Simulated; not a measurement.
The cost of calculations on Zn4Te4

Zn4Te4 has 8 atoms, and is taken here as neutral and with spin multiplicity 1. A run at the MP2/def2-SVP level (228 basis functions) took 16 s, on 4 threads of an Arm Neoverse V1, building on an earlier run. Every run below took under five minutes.

Neighbour distances: Zn–Te 2.47 Å. Single points, run with an electronic-structure code. Settings: no search from other starts; core potential; started from an earlier run. Each one ran with 4 threads of an Arm Neoverse V1.

Method     Basis                      Energy (hartree)  Correlation energy (hartree)  HOMO–LUMO gap (eV)  Wall time  Notes
PBE-D4     def2-TZVP (392 functions)  −8188.97254       –                             2.79                18 s       also forces
revPBE-D4  def2-TZVP (392 functions)  −8189.76266       –                             2.82                16 s
B97M-V     def2-TZVP (392 functions)  −8188.55515       –                             3.04                67 s
r²SCAN-D4  def2-TZVP (392 functions)  −8190.42128       –                             3.10                31 s
PBE0-D4    def2-TZVP (392 functions)  −8189.11874       –                             4.28                43 s
MP2        def2-SVP (228 functions)   −8180.21799       −1.64984                      –                   16 s       52 frozen orbitals

No ratio to PBE-D4/def2-TZVP is drawn for the higher levels, since the runs differ in settings.

The MP2/def2-SVP run was launched with:
    dft run in.yaml --threads 4 --pin off --events-out ev --progress --plain --max-ram 6963MiB

Each time is the wall time of a single run on a shared host, where other jobs can slow it. The times of the program are those of a development build of December 2026. Results belong to these settings; their convergence is not shown here.
